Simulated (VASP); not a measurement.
# What PBE and r²SCAN cost for PmP

The system is a crystal of composition PmP. A run at the r²SCAN level (2 atoms, 10×10×10 k mesh) took 19 min in VASP, with 1 MPI rank on an Intel Xeon (Emerald Rapids).

Cell: 2 atoms, space group F-43m, edges of 4.568 Å, angles of 60°, 33.69 Å³ per atom. Single points with populations, run with VASP 6.6.1. Settings: spin-polarised.

| Method | Basis | k mesh | Gap (eV) | Pressure (GPa) | Net moment (μB) | Wall time | Hardware | Notes |
| --- | --- | --- | --- | --- | --- | --- | --- | --- |
| PBE | PAW (P, Pm), 600 eV | 6×6×6 | none | 0.5 | 4.00 | 85 s | 1 MPI rank, AMD EPYC (Zen 5) |  |
| r²SCAN | PAW (P, Pm), 800 eV | 10×10×10 | none | 0.4 | 4.00 | 19 min | 1 MPI rank, Intel Xeon (Emerald Rapids) | also fields on a grid |

No cost ratio is given, since the runs differ in hardware and settings. The time of r²SCAN includes a first step with PBE, which took 6.6 min.

Each step of the r²SCAN run was launched with `mpirun -np 1 vasp_std > vasp.out`.

Times are wall-clock times, each measured once on a host shared with other jobs, which makes it rough. Some runs may not have reached the lowest state. The results hold for the settings shown, and need not be converged.
